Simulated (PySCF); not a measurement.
# Timings for C9H13N: B97-D and B97-2

C9H13N (SMILES CCN(C)c1ccccc1) has 23 atoms, and is taken here as neutral and with spin multiplicity 1. An NMR calculation at the B97-2/pcSseg-1 level (235 basis functions) needed 72 s in PySCF, on 1 thread of an Arm Neoverse V1. Every run below took under five minutes.

Neighbour distances: C–N 1.38 to 1.44 Å, C–C 1.38 to 1.53 Å, C–H 1.08 to 1.10 Å. NMR calculations, run with PySCF 2.14.0 (with in-house routines). Settings: pcSseg-1 (235 functions); density fitting. Hardware for each run: 1 thread of an Arm Neoverse V1.
- B97-D (continuum solvent, dimethylsulfoxide): 42 s; mean C shielding 89.0 ppm, mean H shielding 27.58 ppm, HOMO–LUMO gap 3.65 eV
- B97-2 (continuum solvent, chloroform; also field gradients and fields on a grid): 72 s; mean C shielding 91.3 ppm, mean H shielding 27.55 ppm, HOMO–LUMO gap 5.26 eV

No cost ratio is given, since the runs differ in settings.

Times are wall-clock times, each measured once on a shared host, where other jobs can slow it. The results hold for the settings shown, and need not be converged.
